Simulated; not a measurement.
# CH2AlS at 3 levels of theory: results, times and hardware

CH2AlS (SMILES [CH2]1[Al][S]1) has 5 atoms, and is taken here as neutral and with spin multiplicity 2. A run at the CCSD(T)/def2-TZVP level (117 basis functions) finished in 50 s, on 1 thread of an AMD EPYC (Zen 3). Every run below took under a minute.

Neighbour distances: Al–S 2.16 Å, C–S 1.93 Å, Al–C 1.96 Å, C–H 1.10 Å. Single points, computed with an electronic-structure code. Settings: unrestricted. Hardware for each run: 1 thread of an AMD EPYC (Zen 3).
- PBE0 (def2-TZVPD, 144 functions; also forces): 22 s; energy −679.62592 hartree, dipole 2.69 D
- CCSD(T) (def2-TZVP, 117 functions; 11 frozen orbitals): 50 s; energy −678.91512 hartree, correlation energy −0.43567 hartree

No ratio is drawn from the two times, since the runs differ in settings.

Another geometry was used too. Neighbour distances: Al–S 2.18 Å, C–S 1.97 Å, Al–C 1.96 Å, C–H 1.09 Å. Single point, computed with an electronic-structure code. Settings: def2-SVP (60 functions); unrestricted; no search from other starts. r²SCAN-D4 took 5.4 s on 1 thread of an AMD EPYC (Zen 3). Result: energy −679.58209 hartree.

The CCSD(T)/def2-TZVP run was launched with `dft run input.yaml --threads 1 --pin off --max-ram 2610MiB --events-out events.jsonl --progress --plain --runs-dir runs`.

Each time is the wall time of a single run on a shared host, where other jobs can slow it. The times of the program are those of a development build of December 2026. Unless noted, its times include a search for a lower state from other starts. Results belong to these settings; their convergence is not shown here.
